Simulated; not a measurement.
# The cost of calculations on NaCuO2

The system is a crystal of composition NaCuO2. A run at the HSE06 level (4 atoms, 8×8×4 k mesh) needed 5.6 min, on 2 threads of an Arm Neoverse N1. Every run below took under ten minutes.

Cell: 4 atoms, space group C2/m, edges of 3.474, 3.474 and 6.076 Å, angles of 118.1°, 118.1° and 46.3°, 11.38 Å³ per atom. Single points with forces and stress, run with an electronic-structure code. Settings: no spin polarisation.

| Method | Basis | k mesh | Gap (eV) | Pressure (GPa) | Largest force (eV/Å) | Wall time | Hardware | Notes |
| --- | --- | --- | --- | --- | --- | --- | --- | --- |
| PBE | PAW, 420 eV | 10×10×6 | 0.55 | 5.7 | 0.339 | 13 s | 2 threads, Arm Neoverse N1 | also bands on a path |
| r²SCAN | PAW, 500 eV | 8×8×4 | 0.89 | 0.0 | 0.001 | 8.7 s | 2 threads, Arm Neoverse V1 |  |
| HSE06 | PAW, 420 eV | 8×8×4 | 2.54 | −0.4 | 0.308 | 5.6 min | 2 threads, Arm Neoverse N1 | also bands on a path |
| PBE0 | PAW, 420 eV | 8×8×4 | 3.30 | −0.6 | 0.319 | 5.5 min | 2 threads, Arm Neoverse N1 | also bands on a path and fields on a grid |

No ratio to PBE is drawn for r²SCAN, HSE06 or PBE0, since the runs differ in hardware or settings.

The starting cell is the same as above. Relaxation of cell and atoms, run with an electronic-structure code. Settings: plane waves to 420 eV with PAW; a 6×6×4 k mesh; no spin polarisation. HSE06 took 7.1 min on 2 threads of an Arm Neoverse N1. Result: relaxed volume 11.57 Å³/atom, gap 2.72 eV.

Starting cell: 4 atoms, space group C2/m, edges of 3.608, 3.608 and 6.123 Å, angles of 117.8°, 117.8° and 45.2°, 12.20 Å³ per atom. Relaxations of cell and atoms, run with an electronic-structure code. Settings: a 10×10×4 k mesh; no spin polarisation. Each run used 2 threads of an Arm Neoverse N1.

| Method | Basis | Relaxed volume (Å³/atom) | Gap (eV) | Wall time |
| --- | --- | --- | --- | --- |
| LDA | PAW, 420 eV | 10.82 | 0.48 | 64 s |
| r²SCAN | PAW, 500 eV | 11.38 | 0.90 | 1.8 min |

No cost ratio is given, since the runs differ in settings.

The HSE06 (single point) run was launched with `dft run input.yaml --threads 2 --pin off --max-ram 2211MiB --backend cpu --events-out ev --progress --plain --runs-dir out`.

Times are wall-clock times, each measured once on a shared host, where other jobs can slow it. The times of the program are those of a development build of December 2026. Gaps are read on the k mesh, which can miss the band edges. The results hold for the settings shown, and need not be converged.
